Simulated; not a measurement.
# What HF and r²SCAN cost for CH5InSi

CH5InSi (SMILES [CH3][In+][SiH2-]) has 8 atoms, and is taken here as neutral and with spin multiplicity 1. A run at the r²SCAN-D4/def2-SVP level (83 basis functions) took 1.2 s, on 2 threads of an Arm Neoverse V2. Every run below took under ten seconds.

Neighbour distances: In–Si 2.72 Å, In–C 2.40 Å, Si–H 1.52 Å, C–H 1.10 Å. Single points, computed with an electronic-structure code. Hardware for each run: 2 threads of an Arm Neoverse V2.
- r²SCAN-D4 (def2-SVP, 83 functions; no search from other starts; core potential): 1.2 s; energy −520.57151 hartree
- HF (STO-3G, 46 functions): 0.28 s; energy −6008.68069 hartree

No cost ratio is given, since the runs differ in settings.

The r²SCAN-D4/def2-SVP run was launched with `dft run input.yaml --threads 2 --pin off --max-ram 4350MiB --events-out events.jsonl --progress --plain --runs-dir runs`.

Times are wall-clock times, each measured once on a host shared with other jobs, which makes it rough. The program was a development build of December 2026, and later builds may differ in speed. Unless noted, its times include a search for a lower state from other starts. The results hold for the settings shown, and need not be converged.
